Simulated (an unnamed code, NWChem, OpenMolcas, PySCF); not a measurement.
# Timings for CH6FNSn: PBE, CCSD(T) and more

CH6FNSn has 10 atoms, and is taken here with a charge of +1 and with spin multiplicity 2. A run at the CCSD(T)/def2-SVP level (98 basis functions) finished in 4.7 min in the unnamed code, on 1 thread of an Arm Neoverse V2.

Neighbour distances include: Sn–F 1.93 Å, Sn–N 2.00 Å, Sn–C 2.12 Å, Sn–H 1.70 Å. Single points, computed with the unnamed code. Settings: def2-SVP (98 functions); unrestricted; core potential. Hardware for each run: 1 thread of an Arm Neoverse V2.

| Method | Energy (hartree) | Correlation energy (hartree) | Wall time | Notes |
| --- | --- | --- | --- | --- |
| BLYP | −410.01676 | – | 24 s |  |
| PBE | −409.90214 | – | 24 s |  |
| r²SCAN | −410.10833 | – | 45 s |  |
| HF | −408.15489 | – | 11 s |  |
| HSE06 | −409.90913 | – | 24 s |  |
| PBE0 | −409.92007 | – | 26 s |  |
| ωB97M-V | −409.98708 | – | 2.2 min |  |
| PBE-QIDH | −409.57229 | – | 28 s | 7 frozen orbitals |
| MP2 | −408.73334 | −0.57846 | 12 s | 7 frozen orbitals |
| RPA@PBE | −409.07159 | −1.01115 | 49 s | 7 frozen orbitals |
| CCSD(T) | −408.79321 | −0.63832 | 4.7 min | 7 frozen orbitals |

No ratio to PBE is drawn for the higher levels, because of different settings or searches for a lower state. MP2 gives 91 % of the correlation energy of CCSD(T).

The geometry is the same as above. Single points, computed with OpenMolcas 26.06. Settings: def2-SVP (98 functions); unrestricted; core potential. Each run used 1 thread of an Intel Xeon 6975P-C (Granite Rapids).

| Method | Energy (hartree) |
| --- | --- |
| PBE | −409.90214 |
| r²SCAN | −410.10827 |
| HF | −408.15489 |
| B3LYP | −410.19744 |

The geometry is the same as above. Single points, computed with PySCF 2.14.0. Settings: def2-SVP (98 functions); unrestricted; core potential. Hardware for each run: 1 thread of an Arm Neoverse V1.

| Method | Energy (hartree) |
| --- | --- |
| PBE | −409.90214 |
| r²SCAN | −410.10832 |
| PBE0 | −409.92007 |

The geometry is the same as above. Single points, run with NWChem 7.3.0. Settings: def2-SVP (98 functions); unrestricted; core potential. Each one ran with 1 thread of an AMD EPYC 9R45 (Zen 5).

| Method | Energy (hartree) | Correlation energy (hartree) | Notes |
| --- | --- | --- | --- |
| SVWN5 | −408.29999 | – |  |
| HF | −408.15489 | – |  |
| B3LYP | −410.19744 | – |  |
| MP2 | −408.73334 | −0.57846 | 7 frozen orbitals |

The CCSD(T) run was launched with `dft run run.yaml --threads 1 --pin off --max-ram 3480MiB --events-out events.jsonl --progress --plain --runs-dir runs`.

Times are wall-clock times, each measured once on a shared host, where other jobs can slow it. The unnamed code was a development build of December 2026, and later builds may differ in speed. Unless noted, its times include a search for a lower state from other starts. The results hold for the settings shown, and need not be converged.
